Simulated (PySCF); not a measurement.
# The cost of calculations on YbOCl

YbOCl has 3 atoms, and is taken here as neutral and with spin multiplicity 1. A run at the r²SCAN level (65 basis functions) needed 2.2 s in PySCF, on 2 threads of an Arm Neoverse V1, building on an earlier run.

Neighbour distances: Yb–Cl 2.47 Å, Yb–O 1.79 Å. Single points with forces, computed with PySCF 2.14.0. Settings: Yb lcecp-1-SVP with ECP59, O def2-SVP, Cl def2-SVP (65 functions); density fitting; 13 f electrons in the core, outside the multiplicity; started from an earlier run. Each run used 2 threads of an Arm Neoverse V1.

| Method | Energy (hartree) | HOMO–LUMO gap (eV) | Dipole (D) | Wall time |
| --- | --- | --- | --- | --- |
| r²SCAN | −574.67726 | 2.85 | 7.24 | 2.2 s |
| HF | −573.21228 | 9.56 | 8.65 | 1.0 s |

No ratio is drawn from the two times, because of a start from an earlier run.

The r²SCAN run was launched with `OMP_NUM_THREADS=2 python run.py`.

Each time is the wall time of a single run on a host shared with other jobs, which makes it rough. Results belong to these settings; their convergence is not shown here.
